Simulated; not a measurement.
# The cost of calculations on AlSiNH6Cl

AlSiNH6Cl (SMILES [SiH3][NH2+][AlH][Cl]) has 10 atoms, and is taken here with a charge of +1 and with spin multiplicity 3, which need not be its ground state. A run at the PBE0/def2-TZVPD level (223 basis functions) finished in 21 s, on 2 threads of an Intel Xeon 6975P-C (Granite Rapids). Every run below took under a minute.

Neighbour distances include: Al–Cl 2.06 Å, Si–N 1.90 Å, Al–N 1.96 Å, Si–H 1.47 to 1.48 Å. Single point, run with an electronic-structure code. Settings: def2-TZVPD (223 functions); unrestricted. PBE0 took 21 s on 2 threads of an Intel Xeon 6975P-C (Granite Rapids). Result: energy −1049.71711 hartree.

Another geometry was used too. Neighbour distances include: Al–Cl 1.99 Å, Si–N 1.88 Å, Al–N 1.97 Å, Si–H 1.46 Å. Single point, run with an electronic-structure code. Settings: def2-SVP (98 functions); unrestricted; no search from other starts. r²SCAN-D4 took 2.2 s on 2 threads of an Intel Xeon 6975P-C (Granite Rapids). Result: energy −1049.64525 hartree.

The PBE0/def2-TZVPD run was launched with `dft run input.yaml --threads 2 --pin off --max-ram 4350MiB --events-out events.jsonl --progress --plain --runs-dir runs`.

Times are wall-clock times, each measured once on a host shared with other jobs, which makes it rough. The times of the program are those of a development build of December 2026. Unless noted, its times include a search for a lower state from other starts. Results belong to these settings; their convergence is not shown here.
